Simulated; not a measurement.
The cost of calculations on PtH8O6

The system is a periodic cell of composition PtH8O6. A run at the r²SCAN level (30 atoms, 4×4×3 k mesh) took 78 s, on 1 thread of an Intel Xeon 6975P-C (Granite Rapids). Every run below took under five minutes.

Cell: 30 atoms, space group P1, edges of 5.611, 5.722 and 7.354 Å, angles of 87.2°, 88.4° and 81.5°, 7.77 Å³ per atom. Single points with forces, stress, populations and field gradients, computed with an electronic-structure code. Settings: a 4×4×3 k mesh; no spin polarisation. Each run used 1 thread of an Intel Xeon 6975P-C (Granite Rapids).

Method  Basis        Gap (eV)  Pressure (GPa)  Largest force (eV/Å)  Wall time
PBE     PAW, 420 eV  2.06      −0.9            0.261                 43 s
r²SCAN  PAW, 500 eV  2.46      −5.6            0.629                 78 s

No cost ratio is given, since the runs differ in settings.

The r²SCAN run was launched with:
    dft run input.yaml --threads 1 --pin off --max-ram 2560MiB --backend cpu --events-out ev --progress --plain --runs-dir out

Times are wall-clock times, each measured once on a shared host, where other jobs can slow it. The times of the program are those of a development build of December 2026. Gaps are read on the k mesh, which can miss the band edges. Results belong to these settings; their convergence is not shown here.
